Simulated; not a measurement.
C2H4Al: results and run times by method

C2H4Al (SMILES C=[C+][AlH2]) has 7 atoms, and is taken here with a charge of +1 and with spin multiplicity 1. A run at the CCSD(T)/def2-TZVPP level (160 basis functions) needed 13 s, on 2 threads of an Intel Xeon Platinum 8259CL (Cascade Lake). Every run below took under a minute.

Neighbour distances: Al–C 2.01 Å, C–C 1.27 Å, Al–H 1.56 Å, C–H 1.10 Å. Single points, computed with an electronic-structure code. Settings: def2-TZVPP (160 functions). Each one ran with 2 threads of an Intel Xeon Platinum 8259CL (Cascade Lake).

Method     Energy (hartree)  Correlation energy (hartree)  HOMO–LUMO gap (eV)  Wall time  Notes
PBE-D4     −320.44322        –                             –                   1.6 s
r²SCAN-D4  −320.61004        –                             –                   2.6 s
B3LYP-D4   −320.72618        –                             –                   2.1 s
PBE0-D4    −320.47175        –                             4.72                2.0 s
ωB97M-V    −320.63237        –                             –                   5.5 s
CCSD(T)    −320.07470        −0.40394                      –                   13 s       7 frozen orbitals

With matching settings and hardware, r²SCAN-D4 took about 1.6 times as long as PBE-D4, ωB97M-V about 3.4 times and CCSD(T) about 8.1 times.

The CCSD(T) run was launched with:
    dft run in.yaml --threads 2 --pin off --events-out ev --progress --plain --max-ram 4352MiB

Each time is the wall time of a single run on a host shared with other jobs, which makes it rough. The times of the program are those of a development build of December 2026. Unless noted, its times include a search for a lower state from other starts. Results belong to these settings; their convergence is not shown here.
